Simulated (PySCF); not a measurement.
How long does HSE06 take for NaN2H3?

NaN2H3 has 6 atoms, and is taken here as neutral and with spin multiplicity 1. A run at the HSE06/ma-def2-TZVP level (124 basis functions) finished in 7.5 s in PySCF, on 1 thread of an Arm Neoverse N1.

Neighbour distances: Na–N 2.12 Å, N–N 1.42 Å, N–H 1.02 Å. Single points, run with PySCF 2.14.0 (with in-house routines). Settings: ma-def2-TZVP (124 functions); density fitting. Each one ran with 1 thread of an Arm Neoverse N1.

Method       Energy (hartree)  HOMO–LUMO gap (eV)  Dipole (D)  Wall time
OPBE         −273.48891        0.71                7.01        6.6 s
PBE-D3(BJ)   −273.34351        0.83                6.82        6.7 s
TPSS-D3(BJ)  −273.61757        0.94                7.18        11 s
HF           −272.46506        6.53                8.65        0.87 s
BHandHLYP    −273.50321        3.88                8.14        2.8 s
HSE06        −273.37621        1.74                7.75        7.5 s
PBE0-D3(BJ)  −273.35563        2.43                7.79        3.3 s

With matching settings and hardware, PBE0-D3(BJ) took about 0.50 times as long as PBE-D3(BJ). A ratio under one can come from fewer iterations or a quieter host. No ratio to PBE-D3(BJ) is drawn for TPSS-D3(BJ) or BHandHLYP, because of different settings or a very short run.

Each time is the wall time of a single run on a host shared with other jobs, which makes it rough. Results belong to these settings; their convergence is not shown here.
